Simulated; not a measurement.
# CH9B2NSi at 11 levels of theory: results, times and hardware

CH9B2NSi (SMILES BB(N)C[SiH3]) has 14 atoms, and is taken here as neutral and with spin multiplicity 1. A run at the CCSD(T)/def2-TZVPP level (292 basis functions) finished in 3.0 min, on 4 threads of an Arm Neoverse V2. Every run below took under five minutes.

Neighbour distances include: Si–C 1.88 Å, B–N 1.40 Å, B–C 1.58 Å, B–B 1.67 Å. Single points, computed with an electronic-structure code. Hardware for each run: 4 threads of an Arm Neoverse V2.

| Method | Basis | Energy (hartree) | Correlation energy (hartree) | HOMO–LUMO gap (eV) | Dipole (D) | Wall time | Notes |
| --- | --- | --- | --- | --- | --- | --- | --- |
| BLYP-D4 | def2-TZVPP (292 functions) | −437.47716 | – | 3.87 | – | 2.1 s |  |
| revPBE-D4 | def2-TZVPP (292 functions) | −437.46061 | – | 3.89 | – | 2.1 s |  |
| B97M-V | def2-TZVPP (292 functions) | −437.48281 | – | 4.40 | – | 9.0 s |  |
| r²SCAN-D4 | def2-TZVPP (292 functions) | −437.41983 | – | 4.44 | 1.82 | 4.2 s | also forces |
| HSE06-D4 | def2-TZVPP (292 functions) | −437.21662 | – | 5.31 | – | 3.0 s |  |
| PBE0-D4 | def2-TZVPP (292 functions) | −437.23379 | – | 6.09 | – | 2.8 s |  |
| r²SCANh-D4 | def2-TZVPP (292 functions) | −437.41445 | – | 5.26 | – | 4.3 s |  |
| PBE-QIDH | def2-TZVPP (292 functions) | −437.11966 | – | – | – | 5.5 s | 9 frozen orbitals |
| MP2 | def2-QZVPP (568 functions) | −436.72535 | −0.76445 | – | – | 24 s | 9 frozen orbitals |
| RPA@PBE | def2-TZVPP (292 functions) | −437.16784 | −1.27743 | – | – | 5.5 s | 9 frozen orbitals |
| CCSD(T) | def2-TZVPP (292 functions) | −436.75406 | −0.80929 | – | – | 3.0 min | 9 frozen orbitals |

On like hardware and at like settings, PBE-QIDH/def2-TZVPP took about 2.6 times as long as BLYP-D4/def2-TZVPP, RPA@PBE/def2-TZVPP about 2.6 times and CCSD(T)/def2-TZVPP about 83 times. No ratio to BLYP-D4/def2-TZVPP is drawn for r²SCAN-D4/def2-TZVPP or MP2/def2-QZVPP, since the runs differ in settings.

The CCSD(T)/def2-TZVPP run was launched with `dft run in.yaml --threads 4 --pin off --events-out ev --progress --plain --max-ram 10444MiB`.

Each time is the wall time of a single run on a host shared with other jobs, which makes it rough. The program was a development build of December 2026, and later builds may differ in speed. Unless noted, its times include a search for a lower state from other starts. The results hold for the settings shown, and need not be converged.
